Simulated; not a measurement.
# N2: results and run times by method

N2 has 2 atoms, and is taken here with a charge of +1 and with spin multiplicity 6, which need not be its ground state. A run at the CCSD(T)/def2-QZVPP level (114 basis functions) finished in 2.0 s, on 4 threads of an Arm Neoverse V2. Every run below took under a minute.

Neighbour distances: N–N 1.43 Å. Single points, computed with an electronic-structure code. Settings: unrestricted.

| Method | Basis | Energy (hartree) | Correlation energy (hartree) | Wall time | Hardware | Notes |
| --- | --- | --- | --- | --- | --- | --- |
| PBE | cc-pVDZ (28 functions) | −108.57891 | – | 0.28 s | 1 thread, AMD EPYC 7R13 (Zen 3) |  |
| r²SCAN | cc-pVDZ (28 functions) | −108.66475 | – | 0.67 s | 1 thread, AMD EPYC 7R13 (Zen 3) | also forces |
| HF | cc-pVDZ (28 functions) | −108.28243 | – | 0.12 s | 1 thread, AMD EPYC 7R13 (Zen 3) |  |
| B3LYP | cc-pVDZ (28 functions) | −108.70507 | – | 0.31 s | 1 thread, AMD EPYC 7R13 (Zen 3) |  |
| CAM-B3LYP | cc-pVDZ (28 functions) | −108.66026 | – | 0.33 s | 1 thread, AMD EPYC 7R13 (Zen 3) |  |
| PBE0 | cc-pVDZ (28 functions) | −108.59223 | – | 0.34 s | 1 thread, AMD EPYC 7R13 (Zen 3) | also forces |
| B2PLYP | cc-pVDZ (28 functions) | −108.62123 | – | 0.30 s | 1 thread, AMD EPYC 7R13 (Zen 3) | 2 frozen orbitals |
| RPA@PBE | cc-pVDZ (28 functions) | −108.57850 | −0.30797 | 0.39 s | 1 thread, AMD EPYC 7R13 (Zen 3) | 2 frozen orbitals |
| CCSD(T) | cc-pVDZ (28 functions) | −108.47475 | −0.19232 | 0.64 s | 1 thread, AMD EPYC 7R13 (Zen 3) | 2 frozen orbitals; also forces |
| CCSD(T) | def2-QZVPP (114 functions) | −108.56797 | −0.25337 | 2.0 s | 4 threads, Arm Neoverse V2 | 2 frozen orbitals |
| CCSDT(Q) | cc-pVDZ (28 functions) | −108.47579 | −0.19336 | 3.1 s | 1 thread, AMD EPYC 7R13 (Zen 3) | 2 frozen orbitals |
| CCSDTQ | cc-pVDZ (28 functions) | −108.47582 | −0.19338 | 18 s | 1 × NVIDIA H100 + 2 threads, AMD EPYC 7R13 (Zen 3) | 2 frozen orbitals |

No ratio to PBE/cc-pVDZ is drawn for the higher levels, because of different hardware or settings or searches for a lower state. CCSDTQ/cc-pVDZ lies 1.07 millihartree below CCSD(T)/cc-pVDZ.

Another geometry was used too. Neighbour distances: N–N 1.27 Å. Single point, computed with an electronic-structure code. Settings: 6-31G (18 functions); restricted open-shell. full CI (2 frozen orbitals) took 13 s on one NVIDIA H100 GPU and 1 thread of an AMD EPYC 7R13 (Zen 3). Result: energy −108.25366 hartree.

The CCSD(T)/def2-QZVPP run was launched with `dft run in.yaml --threads 4 --pin off --events-out ev --progress --plain --max-ram 9574MiB`.

Each time is the wall time of a single run on a shared host, where other jobs can slow it. Other jobs may have used the GPU too. The program was a development build of December 2026, and later builds may differ in speed. Unless noted, its times include a search for a lower state from other starts. The results hold for the settings shown, and need not be converged.
